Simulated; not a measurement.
# The cost of calculations on C4H10SSe

C4H10SSe (SMILES CC[Se]CSC) has 16 atoms, and is taken here as neutral and with spin multiplicity 1. A run at the CCSD(T)/def2-SVP level (156 basis functions) took 41 s, on 4 threads of an Arm Neoverse V2. Every run below took under a minute.

Neighbour distances: C–Se 1.96 to 1.98 Å, C–S 1.82 to 1.83 Å, C–C 1.52 Å, C–H 1.11 Å. Single points, computed with an electronic-structure code. Each one ran with 4 threads of an Arm Neoverse V2.

| Method | Basis | Energy (hartree) | Correlation energy (hartree) | Wall time | Notes |
| --- | --- | --- | --- | --- | --- |
| MP2 | def2-TZVPP (354 functions) | −2955.88694 | −1.16297 | 9.0 s | 18 frozen orbitals |
| CCSD(T) | def2-SVP (156 functions) | −2955.16386 | −1.05191 | 41 s | 18 frozen orbitals |

No cost ratio is given, since the runs differ in settings.

Another geometry was used too. Neighbour distances: C–Se 1.96 to 1.97 Å, C–S 1.81 to 1.82 Å, C–C 1.51 Å, C–H 1.08 to 1.09 Å. Single point, run with an electronic-structure code. Settings: def2-SVP (156 functions); no search from other starts. r²SCAN-D4 took 2.0 s on 4 threads of an Arm Neoverse V2. Result: energy −2957.51429 hartree.

The CCSD(T)/def2-SVP run was launched with `dft run input.yaml --threads 4 --pin off --max-ram 7830MiB --events-out events.jsonl --progress --plain --runs-dir runs`.

Times are wall-clock times, each measured once on a shared host, where other jobs can slow it. The program was a development build of December 2026, and later builds may differ in speed. Unless noted, its times include a search for a lower state from other starts. The results hold for the settings shown, and need not be converged.
